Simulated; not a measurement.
# Hf32HO63 at 4 levels of theory: results, times and hardware

The system is a supercell of composition Hf32HO63 with a charge of +1 per cell. A run at the HSE06 level (96 atoms, 1×1×1 k mesh) needed 75 s, on one NVIDIA H100 GPU and 4 threads of an AMD EPYC 7R13 (Zen 3). Every run below took under five minutes.

Cell: 96 atoms, edges of 10.192, 10.353 and 10.541 Å, angles of 90°, 99.6° and 90°, 11.42 Å³ per atom. Single points with forces, populations and analysis of states, run with an electronic-structure code. Settings: no spin polarisation.

| Method | Basis | k mesh | Gap (eV) | Largest force (eV/Å) | Wall time | Hardware | Notes |
| --- | --- | --- | --- | --- | --- | --- | --- |
| PBE | PAW, 420 eV | 1×1×1 shifted | 4.34 | 0.220 | 8.4 s | 1 × NVIDIA H100 + 4 threads, AMD EPYC 7R13 (Zen 3) | symmetry off |
| PBEsol | PAW, 420 eV | 1×1×1 | 4.00 | 0.037 | 7.6 s | 1 × NVIDIA H100 + 4 threads, AMD EPYC 7R13 (Zen 3) |  |
| r²SCAN | PAW, 500 eV | 1×1×1 shifted | 4.83 | 0.134 | 8.1 s | 1 × NVIDIA GB300 + 8 threads, Arm Neoverse V2 | symmetry off |
| HSE06 | PAW, 420 eV | 1×1×1 | 5.71 | 0.194 | 75 s | 1 × NVIDIA H100 + 4 threads, AMD EPYC 7R13 (Zen 3) |  |

No ratio to PBE is drawn for r²SCAN or HSE06, since the runs differ in hardware or settings. The gap is 1.71 eV wider with HSE06 than with PBEsol.

Another structure of this composition, at the start: 96 atoms, edges of 10.457, 10.035 and 10.083 Å, angles of 90°, 11.02 Å³ per atom. Relaxation of the atoms, run with an electronic-structure code. Further output: populations and analysis of states. Settings: plane waves to 420 eV with PAW; a 1×1×1 shifted k mesh; no spin polarisation; symmetry off. HSE06 took 2.3 min on one NVIDIA GB300 GPU and 8 threads of an Arm Neoverse V2. Result: gap 6.07 eV.

The HSE06 (single point) run was launched with `dft run in.yaml --threads 4 --pin off --max-ram 61750MiB --runs-dir r --events-out ev --progress --plain --backend cuda --devices 0, --max-vram 37GiB`.

Each time is the wall time of a single run on a shared host, where other jobs can slow it. Other jobs may have used the GPU too. The times of the program are those of a development build of December 2026. Gaps lie between the cell's highest filled and lowest empty level on the k mesh. The results hold for the settings shown, and need not be converged.
